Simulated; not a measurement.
# BeSiH3OF: results and run times by method

BeSiH3OF (SMILES [BeH][O][SiH2]F) has 7 atoms, and is taken here as neutral and with spin multiplicity 1. A run at the CCSD(T)/def2-TZVPP level (165 basis functions) finished in 27 s, on 2 threads of an Intel Xeon at 2.7 GHz. Every run below took under a minute.

Neighbour distances include: Si–F 1.62 Å, Si–O 1.64 Å, Be–O 1.43 Å, Si–H 1.48 Å. Single points, computed with an electronic-structure code. Each one ran with 2 threads of an Intel Xeon at 2.7 GHz.

| Method | Basis | Energy (hartree) | Correlation energy (hartree) | HOMO–LUMO gap (eV) | Dipole (D) | Wall time | Notes |
| --- | --- | --- | --- | --- | --- | --- | --- |
| PBE0 | def2-TZVPD (172 functions) | −481.03604 | – | 9.03 | 1.29 | 2.9 s | also forces |
| CCSD(T) | def2-TZVPP (165 functions) | −480.61898 | −0.72372 | – | – | 27 s | 7 frozen orbitals |

No ratio is drawn from the two times, since the runs differ in settings.

Another geometry was used too. Neighbour distances include: Si–F 1.61 Å, Si–O 1.60 Å, Be–O 1.41 Å, Si–H 1.45 Å. Single point, computed with an electronic-structure code. Settings: def2-SVP (70 functions); no search from other starts. r²SCAN-D4 took 1.0 s on 2 threads of an Intel Xeon at 2.7 GHz. Result: energy −480.89302 hartree.

The CCSD(T)/def2-TZVPP run was launched with `dft run input.yaml --threads 2 --pin off --max-ram 4350MiB --events-out events.jsonl --progress --plain --runs-dir runs`.

Each time is the wall time of a single run on a host shared with other jobs, which makes it rough. The program was a development build of December 2026, and later builds may differ in speed. Unless noted, its times include a search for a lower state from other starts. The results hold for the settings shown, and need not be converged.
